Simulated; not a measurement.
# Timings for Hf32BO64: PBEsol and HSE06

The system is a supercell of composition Hf32BO64 with a charge of +2 per cell. A run at the HSE06 level (97 atoms, 1×1×1 shifted k mesh) took 3.0 min, on one NVIDIA H100 GPU and 4 threads of an AMD EPYC 7R13 (Zen 3). Every run below took under five minutes.

Cell: 97 atoms, edges of 10.192, 10.353 and 10.541 Å, angles of 90°, 99.6° and 90°, 11.31 Å³ per atom. Single point with forces, populations and analysis of states, run with an electronic-structure code. Settings: plane waves to 420 eV with PAW; a 1×1×1 shifted k mesh; spin-polarised; symmetry off. HSE06 took 3.0 min on one NVIDIA H100 GPU and 4 threads of an AMD EPYC 7R13 (Zen 3). Result: gap 2.34 eV, largest force 0.244 eV/Å, net moment 1.00 μB.

Starting cell: 97 atoms, edges of 10.192, 10.353 and 10.541 Å, angles of 90°, 99.6° and 90°, 11.31 Å³ per atom. Its atoms' positions may differ from those above. Relaxation of the atoms, run with an electronic-structure code. Further output: populations. Settings: plane waves to 420 eV with PAW; a 1×1×1 shifted k mesh; spin-polarised; symmetry off. PBEsol took 1.7 min on one NVIDIA H100 GPU and 4 threads of an AMD EPYC 7R13 (Zen 3). Result: gap 0.96 eV, net moment 1.00 μB.

The HSE06 run was launched with `dft run in.yaml --threads 4 --pin off --max-ram 38950MiB --runs-dir r --events-out ev --progress --plain --backend cuda --devices 0, --max-vram 37GiB`.

Times are wall-clock times, each measured once on a host shared with other jobs, which makes it rough. Other jobs may have used the GPU too. The times of the program are those of a development build of December 2026. With spin, its times can include a search for a lower state. Gaps lie between the cell's highest filled and lowest empty level on the k mesh. Some runs may not have reached the lowest state. The results hold for the settings shown, and need not be converged.
